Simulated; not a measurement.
# Timings for CH5MgO: PBE, CCSD(T) and more

CH5MgO (SMILES [OH2+][CH2][MgH]) has 8 atoms, and is taken here with a charge of +1 and with spin multiplicity 1. A run at the CCSD(T)/def2-TZVPP level (164 basis functions) needed 34 s, on 2 threads of an Arm Neoverse V1. Every run below took under a minute.

Neighbour distances include: Mg–C 2.19 Å, C–O 1.54 Å, Mg–H 1.67 Å, O–H 0.97 Å. Single points, computed with an electronic-structure code. Settings: def2-TZVPP (164 functions). Hardware for each run: 2 threads of an Arm Neoverse V1.

| Method | Energy (hartree) | Correlation energy (hartree) | HOMO–LUMO gap (eV) | Wall time | Notes |
| --- | --- | --- | --- | --- | --- |
| PBE-D4 | −315.87064 | – | – | 1.6 s |  |
| r²SCAN-D4 | −316.04090 | – | – | 3.0 s |  |
| B3LYP-D4 | −316.16745 | – | – | 1.9 s |  |
| PBE0-D4 | −315.89747 | – | 5.58 | 1.8 s |  |
| ωB97M-V | −316.06891 | – | – | 7.0 s |  |
| CCSD(T) | −315.65994 | −0.66608 | – | 34 s | 3 frozen orbitals |

On like hardware and at like settings, r²SCAN-D4 took about 1.9 times as long as PBE-D4, ωB97M-V about 4.5 times and CCSD(T) about 22 times.

The CCSD(T) run was launched with `dft run in.yaml --threads 2 --pin off --events-out ev --progress --plain --max-ram 4352MiB`.

Times are wall-clock times, each measured once on a host shared with other jobs, which makes it rough. The program was a development build of December 2026, and later builds may differ in speed. Unless noted, its times include a search for a lower state from other starts. The results hold for the settings shown, and need not be converged.
